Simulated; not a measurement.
# The cost of calculations on TaWC2

The system is a crystal of composition TaWC2. A run at the HSE06 level (4 atoms, 8×8×8 k mesh) finished in 2.7 min, on one NVIDIA H100 GPU and 2 threads of an AMD EPYC 7R13 (Zen 3). Every run below took under five minutes.

Cell: 4 atoms, space group R-3m, edges of 5.415 Å, angles of 33.8°, 10.92 Å³ per atom. Single points with forces and stress, run with an electronic-structure code. Settings: no spin polarisation.
- PBE (plane waves to 420 eV with PAW; 8×8×8 mesh; also bands on a path): 3.4 s on 2 threads of an Arm Neoverse V2; no gap, pressure −2.7 GPa, largest force 0.062 eV/Å
- r²SCAN (plane waves to 500 eV with PAW; 10×10×10 mesh; also fields on a grid): 10 s on 2 threads of an Arm Neoverse V2; no gap, pressure −6.0 GPa, largest force 0.005 eV/Å
- HSE06 (plane waves to 420 eV with PAW; 8×8×8 mesh; also bands on a path and fields on a grid): 2.7 min on one NVIDIA H100 GPU and 2 threads of an AMD EPYC 7R13 (Zen 3); no gap, pressure −10.5 GPa, largest force 0.026 eV/Å
- PBE0 (plane waves to 420 eV with PAW; 8×8×8 mesh; also fields on a grid): 3.9 min on one NVIDIA H100 GPU and 2 threads of an AMD EPYC 7R13 (Zen 3); no gap, pressure −10.6 GPa, largest force 0.078 eV/Å

No ratio to PBE is drawn for r²SCAN, HSE06 or PBE0, since the runs differ in hardware or settings.

The starting cell is the same as above. Relaxations of cell and atoms, run with an electronic-structure code. Settings: plane waves to 420 eV with PAW; no spin polarisation.
- PBE (18×18×18 mesh): 2.9 min on 1 thread of an Arm Neoverse V1; relaxed volume 10.83 Å³/atom, no gap
- PBE0 (6×6×6 mesh): 3.4 min on one NVIDIA H100 GPU and 2 threads of an AMD EPYC 7R13 (Zen 3); relaxed volume 10.60 Å³/atom, no gap

No ratio is drawn from the two times, since the runs differ in hardware and settings.

The r²SCAN run was launched with `dft run input.yaml --threads 2 --pin off --max-ram 5632MiB --backend cpu --events-out ev --progress --plain --runs-dir out`.

Each time is the wall time of a single run on a shared host, where other jobs can slow it. Other jobs may have used the GPU too. The program was a development build of December 2026, and later builds may differ in speed. Results belong to these settings; their convergence is not shown here.
